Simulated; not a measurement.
# How long does r²SCAN take for Si2NH4Cl?

Si2NH4Cl (SMILES [SiH3]N=[SiH]Cl) has 8 atoms, and is taken here as neutral and with spin multiplicity 1. A run at the r²SCAN-D4/def2-SVP level (88 basis functions) took 2.4 s, on 1 thread of an Intel Xeon Platinum 8259CL (Cascade Lake). Every run below took under ten seconds.

Neighbour distances: Si–Cl 2.01 Å, Si–N 1.60 to 1.72 Å, Si–H 1.44 to 1.47 Å. Single points, run with an electronic-structure code. Each one ran with 1 thread of an Intel Xeon Platinum 8259CL (Cascade Lake).

| Method | Basis | Energy (hartree) | HOMO–LUMO gap (eV) | Wall time | Notes |
| --- | --- | --- | --- | --- | --- |
| r²SCAN-D4 | def2-SVP (88 functions) | −1095.89685 | 4.03 | 2.4 s | no search from other starts |
| HF | STO-3G (36 functions) | −1081.84246 | – | 0.34 s |  |

No ratio is drawn from the two times, since the runs differ in settings.

The r²SCAN-D4/def2-SVP run was launched with `dft run input.yaml --threads 1 --pin off --max-ram 2610MiB --events-out events.jsonl --progress --plain --runs-dir runs`.

Times are wall-clock times, each measured once on a shared host, where other jobs can slow it. The program was a development build of December 2026, and later builds may differ in speed. Unless noted, its times include a search for a lower state from other starts. Results belong to these settings; their convergence is not shown here.
